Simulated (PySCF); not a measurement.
# What LDA and PBE0 cost for C6H7AlO2

C6H7AlO2 (SMILES CC#[C][AlH-]1[O]C=CC=[O+]1) has 16 atoms, and is taken here as neutral and with spin multiplicity 1. A TDDFT calculation at the PBE0/def2-SVPD level (246 basis functions) needed 44 s in PySCF, on 1 thread of an Arm Neoverse V2. Every run below took under a minute.

Neighbour distances include: Al–O 1.83 Å, Al–C 1.95 Å, C–O 1.26 Å, C–C 1.21 to 1.45 Å. TDDFT calculations with polarisability, computed with PySCF 2.14.0 (with in-house routines). Settings: density fitting. Hardware for each run: 1 thread of an Arm Neoverse V2.

| Method | Basis | Lowest singlet excitation (eV) | HOMO–LUMO gap (eV) | Wall time | Notes |
| --- | --- | --- | --- | --- | --- |
| LDA | IGLO-II (253 functions) | 3.19 | 3.17 | 13 s | 3 singlets; Tamm–Dancoff; continuum solvent, dichloromethane |
| PBE0 | def2-SVPD (246 functions) | 3.91 | 4.76 | 44 s | 6 singlets and 2 triplets |

No cost ratio is given, since the runs differ in settings.

Times are wall-clock times, each measured once on a shared host, where other jobs can slow it. Results belong to these settings; their convergence is not shown here.
